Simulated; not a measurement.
# What PBE and PBE0 cost for Co4O4

Co4O4 has 8 atoms, and is taken here with a charge of −1 and with spin multiplicity 2. A run at the PBE0-D4/def2-TZVPD level (352 basis functions) took 5.4 min, on 4 threads of an Arm Neoverse V2, building on an earlier run.

Neighbour distances: Co–Co 2.37 to 2.64 Å, Co–O 1.62 to 1.92 Å. Single points, computed with an electronic-structure code. Settings: def2-TZVPD (352 functions); unrestricted; no search from other starts; started from an earlier run. Hardware for each run: 4 threads of an Arm Neoverse V2.

| Method | Energy (hartree) | Wall time | Notes |
| --- | --- | --- | --- |
| PBE-D4 | −5831.22841 | 3.0 min | also forces |
| PBE0-D4 | −5831.06215 | 5.4 min |  |

No cost ratio is given, since the runs differ in settings. ⟨S²⟩ of the unrestricted determinant reaches 5.60, against 0.75 for a pure spin state.

The PBE0-D4 run was launched with `dft run in.yaml --threads 4 --pin off --events-out ev --progress --plain --max-ram 6963MiB`.

Each time is the wall time of a single run on a host shared with other jobs, which makes it rough. The times of the program are those of a development build of December 2026. Results belong to these settings; their convergence is not shown here.
